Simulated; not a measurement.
# CH4GeLi at 3 levels of theory: results, times and hardware

CH4GeLi has 7 atoms, and is taken here with a charge of −1 and with spin multiplicity 1. A run at the CCSD(T)/def2-SVPD level (102 basis functions) took 5.4 s, on 2 threads of an Arm Neoverse V2. Every run below took under ten seconds.

Neighbour distances include: Ge–C 1.86 Å, Li–Ge 2.70 Å, Li–C 2.25 Å, Ge–H 1.64 Å. Single points, run with an electronic-structure code. Each one ran with 2 threads of an Arm Neoverse V2.
- PBE0 (def2-TZVPD, 144 functions; also forces): 2.2 s; energy −2124.69843 hartree, HOMO–LUMO gap 4.12 eV
- MP2 (def2-TZVPPD, 181 functions; 10 frozen orbitals): 2.1 s; energy −2123.48592 hartree, correlation energy −0.50380 hartree
- CCSD(T) (def2-SVPD, 102 functions; 10 frozen orbitals): 5.4 s; energy −2123.13654 hartree, correlation energy −0.46814 hartree

No ratio to PBE0/def2-TZVPD is drawn for MP2/def2-TZVPPD or CCSD(T)/def2-SVPD, since the runs differ in settings.

The CCSD(T)/def2-SVPD run was launched with `dft run input.yaml --threads 2 --pin off --max-ram 4350MiB --events-out events.jsonl --progress --plain --runs-dir runs`.

Times are wall-clock times, each measured once on a shared host, where other jobs can slow it. The times of the program are those of a development build of December 2026. Unless noted, its times include a search for a lower state from other starts. Results belong to these settings; their convergence is not shown here.
